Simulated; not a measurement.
# C8H18AlCl at 10 levels of theory: results, times and hardware

C8H18AlCl has 28 atoms, and is taken here as neutral and with spin multiplicity 1. A run at the CCSD(T)/def2-TZVP level (412 basis functions) needed 22 s, on one NVIDIA H100 GPU and 4 threads of an AMD EPYC 7R13 (Zen 3).

Neighbour distances: Al–Cl 2.13 Å, Al–C 1.96 to 1.97 Å, C–C 1.52 to 1.54 Å, C–H 1.10 to 1.11 Å. Single points, computed with an electronic-structure code. Hardware for each run: one NVIDIA H100 GPU and 4 threads of an AMD EPYC 7R13 (Zen 3).

| Method | Basis | Energy (hartree) | Dipole (D) | Wall time | Notes |
| --- | --- | --- | --- | --- | --- |
| LDA | def2-TZVPP | −1013.00285 | 2.56 | 2.3 s | also forces |
| PBE-D4 | def2-TZVPP | −1017.79158 | 2.49 | 2.6 s | also forces |
| B97M-V | def2-TZVPP | −1018.39083 | 2.48 | 4.6 s | also forces |
| r²SCAN-D4 | def2-TZVPP | −1018.30219 | 2.53 | 3.1 s | also forces |
| B3LYP-D4 | def2-TZVPP | −1018.64396 | 2.51 | 2.5 s | also forces |
| PBE0-D4 | def2-TZVPP | −1017.91384 | 2.55 | 3.9 s | also forces |
| ωB97M-V | def2-TZVPP | −1018.32915 | 2.51 | 5.9 s | also forces |
| PBE-QIDH | def2-TZVPP | −1017.68438 | – | 3.3 s |  |
| MP2 | def2-TZVPP | −1016.74602 | – | 2.2 s |  |
| CCSD(T) | def2-TZVP (412 functions) | −1016.87398 | – | 22 s |  |

No ratio to PBE-D4/def2-TZVPP is drawn for the higher levels, because of different settings or a GPU on a shared host.

Times are wall-clock times, each measured once on a host shared with other jobs, which makes it rough. Other jobs may have used the GPU too. The times of the program are those of a development build of December 2026. Unless noted, its times include a search for a lower state from other starts. The results hold for the settings shown, and need not be converged.
